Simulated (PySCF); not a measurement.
How long does B3LYP take for LuH6O3?

LuH6O3 has 10 atoms, and is taken here with a charge of +3 and with spin multiplicity 1. A run at the B3LYP level (105 basis functions) took 11 s in PySCF, on 2 threads of an Intel Xeon at 2.8 GHz (Skylake/Cascade Lake), building on an earlier run. Every run below took under a minute.

Neighbour distances: Lu–O 2.19 Å, O–H 0.99 Å. Single points with forces, computed with PySCF 2.14.0. Settings: Lu lcecp-1-SVP with ECP60, O def2-SVP, H def2-SVP (105 functions); density fitting; 14 f electrons in the core, outside the multiplicity; started from an earlier run. Each one ran with 2 threads of an Intel Xeon at 2.8 GHz (Skylake/Cascade Lake).

Method     Energy (hartree)  HOMO–LUMO gap (eV)  Wall time
BLYP       −267.93433        5.34                8.4 s
TPSS       −268.02567        5.91                12 s
B3LYP      −268.02958        7.56                11 s
CAM-B3LYP  −267.90675        10.69               8.0 s

No ratio to BLYP is drawn for TPSS, B3LYP or CAM-B3LYP, because of a start from an earlier run.

The B3LYP run was launched with:
    OMP_NUM_THREADS=2 python run.py

Each time is the wall time of a single run on a shared host, where other jobs can slow it. The results hold for the settings shown, and need not be converged.
